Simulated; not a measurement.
# What PBE and PBE0 cost for CH2InNS

CH2InNS has 6 atoms, and is taken here as neutral and with spin multiplicity 3, which need not be its ground state. A run at the PBE0-D4/def2-TZVP level (161 basis functions) finished in 9.5 s, on 4 threads of an Arm Neoverse V2. Every run below took under a minute.

Neighbour distances: In–N 2.07 Å, C–S 1.59 Å, C–N 1.20 Å, In–H 1.70 Å. Single points, computed with an electronic-structure code. Settings: core potential. Hardware for each run: 4 threads of an Arm Neoverse V2.

| Method | Basis | Energy (hartree) | Wall time | Notes |
| --- | --- | --- | --- | --- |
| PBE-D4 | def2-TZVP (161 functions) | −682.03433 | 5.5 s | unrestricted; no search from other starts; started from an earlier run |
| r²SCAN-D4 | def2-TZVP (161 functions) | −682.30008 | 13 s | unrestricted; no search from other starts; started from an earlier run |
| B3LYP | def2-mTZVP (102 functions) | −682.36392 | 13 s | restricted open-shell; density fitting |
| PBE0-D4 | def2-TZVP (161 functions) | −682.05059 | 9.5 s | unrestricted; no search from other starts |

No ratio to PBE-D4/def2-TZVP is drawn for r²SCAN-D4/def2-TZVP, B3LYP/def2-mTZVP or PBE0-D4/def2-TZVP, because of different settings or a start from an earlier run.

The PBE0-D4/def2-TZVP run was launched with `dft run in.yaml --threads 4 --pin off --events-out ev --progress --plain --max-ram 3916MiB`.

Times are wall-clock times, each measured once on a host shared with other jobs, which makes it rough. The program was a development build of December 2026, and later builds may differ in speed. Unless noted, its times include a search for a lower state from other starts. The results hold for the settings shown, and need not be converged.
